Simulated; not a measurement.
C6H10Si: results and run times by method

C6H10Si (SMILES C=CC(=C)C=C[SiH3]) has 17 atoms, and is taken here as neutral and with spin multiplicity 1. A run at the r²SCAN-D4/def2-SVP level (152 basis functions) needed 8.4 s, on 2 threads of an AMD EPYC (Zen 3). Every run below took under ten seconds.

Neighbour distances: Si–C 1.88 Å, C–C 1.33 to 1.48 Å, Si–H 1.46 to 1.47 Å, C–H 1.08 to 1.09 Å. Single points, computed with an electronic-structure code. Each one ran with 2 threads of an AMD EPYC (Zen 3).

Method     Basis                     Energy (hartree)  HOMO–LUMO gap (eV)  Wall time  Notes
r²SCAN-D4  def2-SVP (152 functions)  −523.63406        4.29                8.4 s      no search from other starts
HF         STO-3G (49 functions)     −515.73652        –                   1.1 s

No ratio is drawn from the two times, since the runs differ in settings.

The r²SCAN-D4/def2-SVP run was launched with:
    dft run input.yaml --threads 2 --pin off --max-ram 5220MiB --events-out events.jsonl --progress --plain --runs-dir runs

Each time is the wall time of a single run on a shared host, where other jobs can slow it. The times of the program are those of a development build of December 2026. Unless noted, its times include a search for a lower state from other starts. Results belong to these settings; their convergence is not shown here.
